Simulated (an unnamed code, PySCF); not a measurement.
# How long does CCSD(T) take for C2H7BF2Si?

C2H7BF2Si (SMILES C[SiH2]CB(F)F) has 13 atoms, and is taken here as neutral and with spin multiplicity 1. A run at the CCSD(T)/def2-TZVPP level (295 basis functions) needed 7.5 s in the unnamed code, on one NVIDIA H100 GPU and 2 threads of an AMD EPYC 7R13 (Zen 3).

Neighbour distances include: Si–C 1.87 to 1.89 Å, B–F 1.32 to 1.33 Å, B–C 1.54 Å, Si–H 1.49 Å. Single points, run with the unnamed code. Each run used one NVIDIA H100 GPU and 2 threads of an AMD EPYC 7R13 (Zen 3).

| Method | Basis | Energy (hartree) | Correlation energy (hartree) | HOMO–LUMO gap (eV) | Dipole (D) | Wall time | Notes |
| --- | --- | --- | --- | --- | --- | --- | --- |
| PBE-D4 | def2-TZVPP (295 functions) | −594.25341 | – | 6.92 | 1.60 | 5.5 s | also forces |
| r²SCAN-D4 | def2-TZVPP (295 functions) | −594.57539 | – | 7.66 | 1.66 | 3.9 s | also forces |
| B3LYP-D4 | def2-TZVPP (295 functions) | −594.79556 | – | 8.79 | 1.69 | 3.2 s | also forces |
| PBE0-D4 | def2-TZVPP (295 functions) | −594.30642 | – | 9.27 | – | 3.6 s |  |
| ωB97X-V | def2-TZVPP (295 functions) | −594.60755 | – | 13.78 | – | 4.2 s |  |
| B2PLYP | def2-TZVPP (295 functions) | −594.41998 | – | – | – | 2.2 s | 10 frozen orbitals |
| MP2 | def2-QZVPP (565 functions) | −593.78484 | −1.15315 | – | – | 3.2 s | 10 frozen orbitals |
| CCSD(T) | def2-TZVPP (295 functions) | −593.75953 | −1.15057 | – | – | 7.5 s | 10 frozen orbitals |

No ratio to PBE-D4/def2-TZVPP is drawn for the higher levels, because of different settings or a GPU on a shared host.

Another geometry was used too. Neighbour distances include: Si–C 1.88 to 1.90 Å, B–F 1.32 to 1.33 Å, B–C 1.55 Å, Si–H 1.50 Å. NMR calculations, computed with PySCF 2.14.0 (with in-house routines). Settings: pcSseg-1 (144 functions); density fitting. Hardware for each run: 1 thread of an Arm Neoverse V1.

| Method | Mean C shielding (ppm) | Mean H shielding (ppm) | HOMO–LUMO gap (eV) |
| --- | --- | --- | --- |
| PBE | 183.4 | 29.73 | 6.97 |
| PBE0 | 188.0 | 29.83 | 9.32 |

The CCSD(T)/def2-TZVPP run was launched with `dft run in.yaml --threads 2 --pin off --events-out ev --progress --plain --max-ram 22528MiB --backend cuda --devices 0, --max-vram 18GiB`.

Times are wall-clock times, each measured once on a host shared with other jobs, which makes it rough. Other jobs may have used the GPU too. The times of the unnamed code are those of a development build of December 2026. Unless noted, its times include a search for a lower state from other starts. The results hold for the settings shown, and need not be converged.
